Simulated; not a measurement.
# SnSi2H2: results and run times by method

SnSi2H2 (SMILES [SiH2][Si]#[Sn+]) has 5 atoms, and is taken here with a charge of +1 and with spin multiplicity 2. A run at the CCSD(T)/def2-SVP level (72 basis functions) needed 43 s, on 1 thread of an Intel Xeon at 2.5 GHz (Skylake/Cascade Lake). Every run below took under five minutes.

Neighbour distances: Sn–Si 2.54 Å, Si–Si 2.23 Å, Si–H 1.49 Å. Single points, run with an electronic-structure code. Settings: unrestricted; core potential. Each run used 1 thread of an Intel Xeon at 2.5 GHz (Skylake/Cascade Lake).
- PBE0 (def2-TZVPD, 160 functions; also forces): 41 s; energy −793.94715 hartree
- MP2 (def2-TZVPP, 162 functions; 14 frozen orbitals): 1.7 min; energy −792.58204 hartree, correlation energy −0.48028 hartree
- CCSD(T) (def2-SVP, 72 functions; 14 frozen orbitals): 43 s; energy −792.18741 hartree, correlation energy −0.29741 hartree

No ratio to PBE0/def2-TZVPD is drawn for MP2/def2-TZVPP or CCSD(T)/def2-SVP, since the runs differ in settings. ⟨S²⟩ of the unrestricted determinant reaches 1.17, against 0.75 for a pure spin state. The T1 diagnostic reaches 0.050, so coupled cluster is less dependable here than usual.

Another geometry was used too. Neighbour distances: Sn–Si 2.54 Å, Si–Si 2.30 Å, Si–H 1.48 Å. Single point, computed with an electronic-structure code. Settings: def2-SVP (72 functions); unrestricted; no search from other starts; core potential. r²SCAN-D4 took 9.0 s on 1 thread of an Intel Xeon at 2.5 GHz (Skylake/Cascade Lake). Result: energy −793.99437 hartree.

The CCSD(T)/def2-SVP run was launched with `dft run input.yaml --threads 1 --pin off --max-ram 2610MiB --events-out events.jsonl --progress --plain --runs-dir runs`.

Times are wall-clock times, each measured once on a host shared with other jobs, which makes it rough. The times of the program are those of a development build of December 2026. Unless noted, its times include a search for a lower state from other starts. Results belong to these settings; their convergence is not shown here.
